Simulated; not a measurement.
# CaGeNH2F at 2 levels of theory: results, times and hardware

CaGeNH2F (SMILES [NH2+]=[Ge-][Ca][F]) has 6 atoms, and is taken here as neutral and with spin multiplicity 1. A run at the r²SCAN-D4/def2-SVP level (94 basis functions) finished in 2.5 s, on 2 threads of an Arm Neoverse V1. Every run below took under ten seconds.

Neighbour distances: Ca–Ge 2.66 Å, Ge–N 1.84 Å, Ca–F 1.99 Å, N–H 1.01 Å. Single points, computed with an electronic-structure code. Hardware for each run: 2 threads of an Arm Neoverse V1.
- r²SCAN-D4 (def2-SVP, 94 functions; no search from other starts): 2.5 s; energy −2909.85275 hartree
- HF (STO-3G, 43 functions): 0.38 s; energy −2874.53822 hartree

No cost ratio is given, since the runs differ in settings.

The r²SCAN-D4/def2-SVP run was launched with `dft run input.yaml --threads 2 --pin off --max-ram 4350MiB --events-out events.jsonl --progress --plain --runs-dir runs`.

Each time is the wall time of a single run on a shared host, where other jobs can slow it. The program was a development build of December 2026, and later builds may differ in speed. Unless noted, its times include a search for a lower state from other starts. Results belong to these settings; their convergence is not shown here.
